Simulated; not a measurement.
# Ge2SiH at 12 levels of theory: results, times and hardware

Ge2SiH has 4 atoms, and is taken here as neutral and with spin multiplicity 2. A run at the CCSDT(Q)/cc-pVTZ level (134 basis functions) took 64 s, on one NVIDIA H100 GPU and 2 threads of an AMD EPYC 7R13 (Zen 3). Every run below took under five minutes.

Neighbour distances: Ge–Ge 2.53 Å, Ge–Si 2.21 to 2.39 Å, Si–H 1.49 Å. Single points, computed with an electronic-structure code.

| Method | Basis | Energy (hartree) | Correlation energy (hartree) | Dipole (D) | Wall time | Hardware | Notes |
| --- | --- | --- | --- | --- | --- | --- | --- |
| PBE | cc-pVTZ (134 functions) | −4443.37431 | – | – | 9.5 s | 1 × NVIDIA H100 + 2 threads, AMD EPYC 7R13 (Zen 3) | unrestricted |
| r²SCAN | cc-pVTZ (134 functions) | −4444.09695 | – | 0.68 | 7.5 s | 1 × NVIDIA H100 + 2 threads, AMD EPYC 7R13 (Zen 3) | unrestricted; also forces |
| HF | cc-pVTZ (134 functions) | −4440.27885 | – | – | 33 s | 1 thread, AMD EPYC 7R13 (Zen 3) | unrestricted |
| B3LYP | cc-pVTZ (134 functions) | −4444.25107 | – | – | 4.2 s | 1 × NVIDIA H100 + 2 threads, AMD EPYC 7R13 (Zen 3) | unrestricted |
| PBE0 | cc-pVTZ (134 functions) | −4443.49739 | – | 0.63 | 3.9 s | 1 × NVIDIA H100 + 2 threads, AMD EPYC 7R13 (Zen 3) | unrestricted; also forces |
| ωB97M-V | cc-pVTZ (134 functions) | −4443.88641 | – | 0.68 | 9.0 s | 1 × NVIDIA H100 + 2 threads, AMD EPYC 7R13 (Zen 3) | unrestricted; also forces |
| B2PLYP | cc-pVTZ (134 functions) | −4443.19606 | – | – | 8.5 s | 1 × NVIDIA H100 + 2 threads, AMD EPYC 7R13 (Zen 3) | 33 frozen orbitals; unrestricted |
| RPA@PBE | cc-pVTZ (134 functions) | −4440.76398 | −0.54107 | – | 4.3 s | 1 × NVIDIA H100 + 2 threads, AMD EPYC 7R13 (Zen 3) | 33 frozen orbitals; unrestricted |
| SC-NEVPT2(9,9) | cc-pVDZ (77 functions) | −4440.37300 | – | – | 44 s | 1 thread, Arm Neoverse V2 | frozen core; restricted open-shell |
| CCSD(T) | cc-pVTZ (134 functions) | −4440.62351 | −0.35129 | – | 42 s | 1 × NVIDIA H100 + 2 threads, AMD EPYC 7R13 (Zen 3) | 33 frozen orbitals; restricted open-shell; also forces |
| CCSDT(Q) | cc-pVTZ (134 functions) | −4440.62715 | −0.34830 | – | 64 s | 1 × NVIDIA H100 + 2 threads, AMD EPYC 7R13 (Zen 3) | 33 frozen orbitals; unrestricted |

No ratio to PBE/cc-pVTZ is drawn for the higher levels, because of different hardware or settings or searches for a lower state. The T1 diagnostic reaches 0.045, so coupled cluster is less dependable here than usual.

Another geometry was used too. Neighbour distances: Ge–Ge 2.53 Å, Ge–Si 2.24 to 2.40 Å, Si–H 1.42 Å. The geometry need not be a minimum. Single points, computed with an electronic-structure code. Settings: cc-pVDZ (77 functions); unrestricted. Each one ran with 1 thread of an Arm Neoverse V2.

| Method | Energy (hartree) | Correlation energy (hartree) | Wall time | Notes |
| --- | --- | --- | --- | --- |
| PBE | −4443.22171 | – | 8.0 s |  |
| MP2 | −4440.36377 | −0.24043 | 14 s | 33 frozen orbitals |

No cost ratio is given, because of searches for a lower state.

The CCSDT(Q)/cc-pVTZ run was launched with `dft run in.yaml --threads 2 --pin off --events-out ev --progress --plain --max-ram 24576MiB --backend cuda --devices 0, --max-vram 18GiB`.

Times are wall-clock times, each measured once on a shared host, where other jobs can slow it. Other jobs may have used the GPU too. The program was a development build of December 2026, and later builds may differ in speed. Unless noted, its times include a search for a lower state from other starts. The results hold for the settings shown, and need not be converged.
